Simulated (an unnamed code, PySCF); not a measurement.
The cost of calculations on C2H10AsGa

C2H10AsGa (SMILES CC[AsH2+][GaH3-]) has 14 atoms, and is taken here as neutral and with spin multiplicity 1.

Neighbour distances include: Ga–As 2.66 Å, C–As 1.97 Å, C–C 1.53 Å, As–H 1.50 Å. Single points, computed with the unnamed code. Hardware for each run: 2 threads of an Arm Neoverse V1.

Method     Basis                     Energy (hartree)  HOMO–LUMO gap (eV)  Wall time  Notes
r²SCAN-D4  def2-SVP (142 functions)  −4242.27860       5.73                3.9 s      no search from other starts
HF         STO-3G (56 functions)     −4190.79625       –                   0.48 s

No ratio is drawn from the two times, since the runs differ in settings.

Another geometry was used too. Neighbour distances include: Ga–As 2.67 Å, C–As 1.97 Å, C–C 1.52 Å, As–H 1.50 Å. TDDFT calculation with polarisability and fields on a grid, run with PySCF 2.14.0 (with in-house routines). Settings: def2-SVPD (196 functions); density fitting; PBE0 (6 singlets and 2 triplets). Result: lowest singlet excitation 5.82 eV, HOMO–LUMO gap 7.01 eV.

A busy host probably lengthened the run of PBE0.

The r²SCAN-D4/def2-SVP run was launched with:
    dft run input.yaml --threads 2 --pin off --max-ram 6090MiB --events-out events.jsonl --progress --plain --runs-dir runs

Times are wall-clock times, each measured once on a host shared with other jobs, which makes it rough. The unnamed code was a development build of December 2026, and later builds may differ in speed. Unless noted, its times include a search for a lower state from other starts. Results belong to these settings; their convergence is not shown here.
